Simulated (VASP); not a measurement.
# MgSb2I2: results and run times by method

The system is an interface cell of composition MgSb2I2. A run at the HSE06 level (5 atoms, 6×6×1 k mesh) needed 45 min in VASP, with 1 MPI rank on an Intel Xeon.

Cell: 5 atoms, edges of 4.114, 4.114 and 23.250 Å, angles of 90°, 90° and 120°. Single points with forces and stress, computed with VASP 6.6.1. Settings: no spin polarisation.

| Method | Basis | k mesh | Gap (eV) | Largest force (eV/Å) | Wall time | Hardware |
| --- | --- | --- | --- | --- | --- | --- |
| PBE | PAW (I, Mg, Sb), 520 eV | 12×12×1 | 1.40 | 0.366 | 7.4 min | 1 MPI rank, Intel Xeon Platinum 8488C (Sapphire Rapids) |
| r²SCAN+rVV10 | PAW (I, Mg, Sb), 580 eV | 12×12×1 | 1.63 | 0.125 | 18 min | 1 MPI rank, Intel Xeon Platinum 8488C (Sapphire Rapids) |
| HSE06 | PAW (I, Mg, Sb), 520 eV | 6×6×1 | 1.94 | 0.296 | 45 min | 1 MPI rank, Intel Xeon |

No ratio to PBE is drawn for r²SCAN+rVV10 or HSE06, since the runs differ in hardware or settings. The times of r²SCAN+rVV10 and HSE06 include a first step with PBE, which took 4.4 min and 59 s. A busy host probably lengthened the runs of PBE and r²SCAN+rVV10.

Each step of the HSE06 run was launched with `mpirun -np 1 vasp_std > vasp.out`.

Each time is the wall time of a single run on a shared host, where other jobs can slow it. Gaps lie between the cell's highest filled and lowest empty level on the k mesh. Results belong to these settings; their convergence is not shown here.
